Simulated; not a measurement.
C2H5NOSn at 8 levels of theory: results, times and hardware

C2H5NOSn has 10 atoms, and is taken here with a charge of +1 and with spin multiplicity 2. A run at the CCSD(T)/def2-TZVPP level (244 basis functions) needed 21 s, on one NVIDIA H100 GPU and 2 threads of an AMD EPYC 7R13 (Zen 3). Every run below took under five minutes.

Neighbour distances include: Sn–N 2.03 Å, Sn–C 2.12 Å, C–O 1.17 Å, C–N 1.20 Å. Single points, computed with an electronic-structure code. Settings: unrestricted; core potential.

Method     Basis                       Energy (hartree)  Correlation energy (hartree)  Wall time  Hardware                                            Notes
PBE-D4     def2-TZVPP (244 functions)  −422.99983        –                             12 s       2 threads, AMD EPYC 7R13 (Zen 3)
r²SCAN-D4  def2-TZVPP (244 functions)  −423.20831        –                             32 s       2 threads, AMD EPYC 7R13 (Zen 3)
B3LYP-D4   def2-TZVPP (244 functions)  −423.31937        –                             26 s       2 threads, AMD EPYC 7R13 (Zen 3)
PBE0-D4    def2-TZVPP (244 functions)  −422.99993        –                             24 s       2 threads, AMD EPYC 7R13 (Zen 3)
ωB97M-V    def2-TZVPP (244 functions)  −423.09366        –                             66 s       2 threads, AMD EPYC 7R13 (Zen 3)
B2PLYP     def2-TZVPP (244 functions)  −422.85453        –                             45 s       2 threads, AMD EPYC 7R13 (Zen 3)                    8 frozen orbitals
MP2        def2-QZVPP (460 functions)  −422.35978        −1.26803                      16 s       1 × NVIDIA H100 + 2 threads, AMD EPYC 7R13 (Zen 3)  8 frozen orbitals
CCSD(T)    def2-TZVPP (244 functions)  −422.17301        −1.09234                      21 s       1 × NVIDIA H100 + 2 threads, AMD EPYC 7R13 (Zen 3)  8 frozen orbitals

No ratio to PBE-D4/def2-TZVPP is drawn for the higher levels, because of different hardware or settings or searches for a lower state. ⟨S²⟩ of the unrestricted determinant reaches 0.91, against 0.75 for a pure spin state.

The CCSD(T)/def2-TZVPP run was launched with:
    dft run in.yaml --threads 2 --pin off --events-out ev --progress --plain --max-ram 22528MiB --backend cuda --devices 0, --max-vram 18GiB

Each time is the wall time of a single run on a shared host, where other jobs can slow it. Other jobs may have used the GPU too. The program was a development build of December 2026, and later builds may differ in speed. Unless noted, its times include a search for a lower state from other starts. The results hold for the settings shown, and need not be converged.
